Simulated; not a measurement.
# What PBE and HSE06 cost for Zr32O64F

The system is a supercell of composition Zr32O64F with a charge of +1 per cell. A run at the HSE06 level (97 atoms, 1×1×1 shifted k mesh) took 32 s, on one NVIDIA GB200 GPU and 8 threads of an Arm Neoverse V2.

Cell: 97 atoms, edges of 10.241, 10.241 and 10.568 Å, angles of 90°, 11.43 Å³ per atom. Single points with forces, computed with an electronic-structure code. Settings: a 1×1×1 k mesh; no spin polarisation. Hardware for each run: 8 threads of an Intel Xeon at 2.5 GHz (Skylake/Cascade Lake).
- PBE (plane waves to 420 eV with PAW (an earlier set); started from an earlier run): 11 s; gap 0.10 eV, largest force 0.025 eV/Å
- r²SCAN (plane waves to 500 eV with PAW (an earlier set)): 58 s; gap 0.11 eV, largest force 0.066 eV/Å

No ratio is drawn from the two times, since the runs differ in settings.

Another structure of this composition: 97 atoms, edges of 10.256, 10.423 and 10.590 Å, angles of 90°, 99.6° and 90°, 11.51 Å³ per atom. Single point with forces, populations and analysis of states, run with an electronic-structure code. Settings: plane waves to 420 eV with PAW; a 1×1×1 shifted k mesh; no spin polarisation; symmetry off. HSE06 took 32 s on one NVIDIA GB200 GPU and 8 threads of an Arm Neoverse V2. Result: gap 5.45 eV, largest force 0.719 eV/Å.

The forces show that the atoms are well away from equilibrium.

The HSE06 run was launched with `dft run in.yaml --threads 8 --pin off --max-ram 118750MiB --runs-dir r --events-out ev --progress --plain --backend cuda --devices 0, --max-vram 170GiB`.

Each time is the wall time of a single run on a shared host, where other jobs can slow it. Other jobs may have used the GPU too. The times of the program are those of a development build of December 2026. Gaps lie between the cell's highest filled and lowest empty level on the k mesh. The results hold for the settings shown, and need not be converged.
